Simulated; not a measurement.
CH7NSeSi: results and run times by method

CH7NSeSi (SMILES N[SiH2]C[SeH]) has 11 atoms, and is taken here as neutral and with spin multiplicity 1. A run at the CCSD(T)/def2-TZVPP level (250 basis functions) needed 3.3 min, on 4 threads of an Arm Neoverse V1.

Neighbour distances include: C–Se 1.96 Å, Si–N 1.71 Å, Si–C 1.87 Å, Se–H 1.47 Å. Single points, computed with an electronic-structure code. Each one ran with 4 threads of an Arm Neoverse V1.

Method     Basis                       Energy (hartree)  Correlation energy (hartree)  HOMO–LUMO gap (eV)  Dipole (D)  Wall time  Notes
PBE-D4     def2-TZVPP (250 functions)  −2787.56184       –                             4.42                0.86        2.9 s      also forces
r²SCAN-D4  def2-TZVPP (250 functions)  −2788.10290       –                             4.94                0.94        5.5 s      also forces
B3LYP-D4   def2-TZVPP (250 functions)  −2788.27407       –                             6.00                0.91        5.5 s      also forces
PBE0-D4    def2-TZVPP (250 functions)  −2787.68125       –                             6.46                –           3.6 s
ωB97X-V    def2-TZVPP (250 functions)  −2787.90148       –                             10.83               –           9.5 s
B2PLYP     def2-TZVPP (250 functions)  −2787.61133       –                             –                   –           6.5 s      16 frozen orbitals
MP2        def2-QZVPP (483 functions)  −2786.44898       −1.13572                      –                   –           28 s       16 frozen orbitals
CCSD(T)    def2-TZVPP (250 functions)  −2786.12142       −0.86964                      –                   –           3.3 min    16 frozen orbitals

With matching settings and hardware, r²SCAN-D4/def2-TZVPP took about 1.9 times as long as PBE-D4/def2-TZVPP, and B3LYP-D4/def2-TZVPP about 1.9 times. No ratio to PBE-D4/def2-TZVPP is drawn for the other higher levels, since the runs differ in settings.

The CCSD(T)/def2-TZVPP run was launched with:
    dft run in.yaml --threads 4 --pin off --events-out ev --progress --plain --max-ram 10444MiB

Times are wall-clock times, each measured once on a shared host, where other jobs can slow it. The times of the program are those of a development build of December 2026. Unless noted, its times include a search for a lower state from other starts. Results belong to these settings; their convergence is not shown here.
